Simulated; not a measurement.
# How long does CCSDT(Q) take for B2O?

B2O has 3 atoms, and is taken here as neutral and with spin multiplicity 1. A run at the CCSDT(Q)/cc-pVDZ level (42 basis functions) needed 3.9 s, on 1 thread of an Intel Xeon 6975P-C (Granite Rapids). Every run below took under a minute.

Neighbour distances: B–O 1.30 to 1.33 Å. Single points, computed with an electronic-structure code. Each run used 1 thread of an Intel Xeon 6975P-C (Granite Rapids).

| Method | Basis | Energy (hartree) | Correlation energy (hartree) | HOMO–LUMO gap (eV) | Dipole (D) | Wall time | Notes |
| --- | --- | --- | --- | --- | --- | --- | --- |
| PBE | cc-pVDZ (42 functions) | −124.66537 | – | 2.90 | – | 0.30 s |  |
| r²SCAN | cc-pVDZ (42 functions) | −124.75338 | – | – | 0.19 | 0.57 s | also forces |
| HF | cc-pVDZ (42 functions) | −124.17670 | – | – | – | 0.30 s | unrestricted |
| B3LYP | cc-pVDZ (42 functions) | −124.84144 | – | – | – | 0.24 s |  |
| HSE06 | cc-pVDZ (42 functions) | −124.66833 | – | – | – | 0.33 s |  |
| PBE0 | cc-pVDZ (42 functions) | −124.67494 | – | 5.24 | 0.19 | 0.36 s | also forces |
| B2PLYP | cc-pVDZ (42 functions) | −124.71983 | – | – | – | 0.45 s | 3 frozen orbitals |
| MP2 | cc-pVDZ (42 functions) | −124.46655 | −0.28986 | – | – | 0.33 s | 3 frozen orbitals; unrestricted |
| RPA@PBE | cc-pVDZ (42 functions) | −124.64734 | −0.49181 | – | – | 0.39 s | 3 frozen orbitals |
| CCSD(T) | cc-pVDZ (42 functions) | −124.51449 | −0.33779 | – | – | 1.1 s | no frozen orbitals; no search from other starts; also forces |
| CCSD(T) | aug-cc-pVDZ (69 functions) | −124.52656 | −0.34640 | – | – | 1.0 s | 3 frozen orbitals |
| BCCD(T) | cc-pVDZ (42 functions) | −124.50964 | −0.33294 | – | – | 0.36 s | 3 frozen orbitals |
| CCSDT | cc-pVDZ (42 functions) | −124.51006 | −0.33335 | – | – | 16 s | 3 frozen orbitals; also forces |
| CCSDT(Q) | cc-pVDZ (42 functions) | −124.51107 | −0.33437 | – | – | 3.9 s | 3 frozen orbitals |

No ratio to PBE/cc-pVDZ is drawn for the higher levels, because of different settings or a very short run.

The CCSDT(Q)/cc-pVDZ run was launched with `dft run in.yaml --threads 1 --pin off --events-out ev --progress --plain --max-ram 2393MiB`.

Times are wall-clock times, each measured once on a host shared with other jobs, which makes it rough. The program was a development build of December 2026, and later builds may differ in speed. Unless noted, its times include a search for a lower state from other starts. Results belong to these settings; their convergence is not shown here.
